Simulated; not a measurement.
# How long does CCSD(T) take for ZnTe2?

ZnTe2 has 3 atoms, and is taken here with a charge of −1 and with spin multiplicity 4, which need not be its ground state. A run at the CCSD(T)/def2-SVPD level (104 basis functions) finished in 20 s, on 4 threads of an AMD EPYC 7R43 (Zen 3), building on an earlier run.

Neighbour distances: Te–Te 3.32 Å, Zn–Te 2.63 Å. Single points, computed with an electronic-structure code. Settings: unrestricted; no search from other starts; core potential; started from an earlier run. Hardware for each run: 4 threads of an AMD EPYC 7R43 (Zen 3).

| Method | Basis | Energy (hartree) | Correlation energy (hartree) | Wall time | Notes |
| --- | --- | --- | --- | --- | --- |
| PBE-D4 | def2-TZVPD (169 functions) | −2315.26885 | – | 4.1 s |  |
| revPBE-D4 | def2-TZVPD (169 functions) | −2315.52021 | – | 4.4 s |  |
| r²SCAN-D4 | def2-TZVPD (169 functions) | −2315.73984 | – | 9.0 s |  |
| HSE06-D4 | def2-TZVPD (169 functions) | −2315.31090 | – | 8.5 s |  |
| PBE0-D4 | def2-TZVPD (169 functions) | −2315.31475 | – | 7.5 s |  |
| ωB97M-V | def2-TZVPD (169 functions) | −2315.37257 | – | 2.2 min |  |
| B2PLYP | def2-TZVPD (169 functions) | −2314.87574 | – | 37 s | 17 frozen orbitals |
| MP2 | def2-TZVPD (169 functions) | −2313.20298 | −1.30160 | 10 s | 17 frozen orbitals |
| RPA@PBE | def2-TZVPD (169 functions) | −2313.49721 | −1.67810 | 8.0 s | 17 frozen orbitals |
| CCSD(T) | def2-SVPD (104 functions) | −2312.18540 | −0.54005 | 20 s | 17 frozen orbitals |

No ratio to PBE-D4/def2-TZVPD is drawn for the higher levels, because of different settings or a start from an earlier run. The highest filled level lies above zero in at least one run, where the extra charge is then held only by the finite basis.

The CCSD(T)/def2-SVPD run was launched with `dft run in.yaml --threads 4 --pin off --events-out ev --progress --plain --max-ram 3916MiB`.

Times are wall-clock times, each measured once on a host shared with other jobs, which makes it rough. The times of the program are those of a development build of December 2026. The results hold for the settings shown, and need not be converged.
